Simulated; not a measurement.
# Timings for CS2: LDA and r²SCAN

The system is a crystal of composition CS2. A run at the r²SCAN level (12 atoms, 4×4×4 k mesh) took 7.4 s, on 2 threads of an Intel Xeon Platinum 8375C (Ice Lake).

Starting cell: 12 atoms, space group P4_2/mnm, edges of 5.896 Å, angles of 111.9°, 108.3° and 108.3°, 13.13 Å³ per atom. Relaxation of cell and atoms, run with an electronic-structure code. Settings: plane waves to 420 eV with PAW; an 8×8×8 k mesh; no spin polarisation. LDA took 11 min on 2 threads of an Arm Neoverse V1. Result: relaxed volume 17.16 Å³/atom, no gap.

Another cell: 12 atoms, space group P4_2/mnm, edges of 5.934 Å, angles of 112.2°, 108.1° and 108.1°, 13.38 Å³ per atom. Single point with forces and stress, computed with an electronic-structure code. Settings: plane waves to 500 eV with PAW; a 4×4×4 k mesh; no spin polarisation. r²SCAN took 7.4 s on 2 threads of an Intel Xeon Platinum 8375C (Ice Lake). Result: no gap, pressure 1.2 GPa, largest force 0.086 eV/Å.

The r²SCAN run was launched with `dft run input.yaml --threads 2 --pin off --max-ram 5120MiB --backend cpu --events-out ev --progress --plain --runs-dir out`.

Times are wall-clock times, each measured once on a host shared with other jobs, which makes it rough. The program was a development build of December 2026, and later builds may differ in speed. Results belong to these settings; their convergence is not shown here.
